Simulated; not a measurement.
What PBE and RPA@PBE cost for ZrO2

ZrO2 has 3 atoms, and is taken here with a charge of +1 and with spin multiplicity 4, which need not be its ground state. A run at the RPA@PBE/def2-SVP level (59 basis functions) needed 17 s, on 1 thread of an AMD EPYC 7R13 (Zen 3). Every run below took under five minutes.

Neighbour distances: Zr–O 1.81 Å. Single points, run with an electronic-structure code. Settings: def2-SVP (59 functions); unrestricted; core potential. Each one ran with 1 thread of an AMD EPYC 7R13 (Zen 3).

Method   Energy (hartree)  Correlation energy (hartree)  Wall time  Notes
PBE      −196.82693        –                             16 s
r²SCAN   −196.90666        –                             39 s
HF       −195.78830        –                             4.8 s
B3LYP    −196.96107        –                             15 s
PBE0     −196.77739        –                             12 s
ωB97M-V  −196.81766        –                             62 s
B2PLYP   −196.66194        –                             34 s       6 frozen orbitals
RPA@PBE  −196.36299        −0.73755                      17 s       6 frozen orbitals

No ratio to PBE is drawn for the higher levels, because of searches for a lower state.

The RPA@PBE run was launched with:
    dft run in.yaml --threads 1 --pin off --events-out ev --progress --plain --max-ram 3968MiB --backend cpu

Times are wall-clock times, each measured once on a host shared with other jobs, which makes it rough. The program was a development build of December 2026, and later builds may differ in speed. Unless noted, its times include a search for a lower state from other starts. The results hold for the settings shown, and need not be converged.
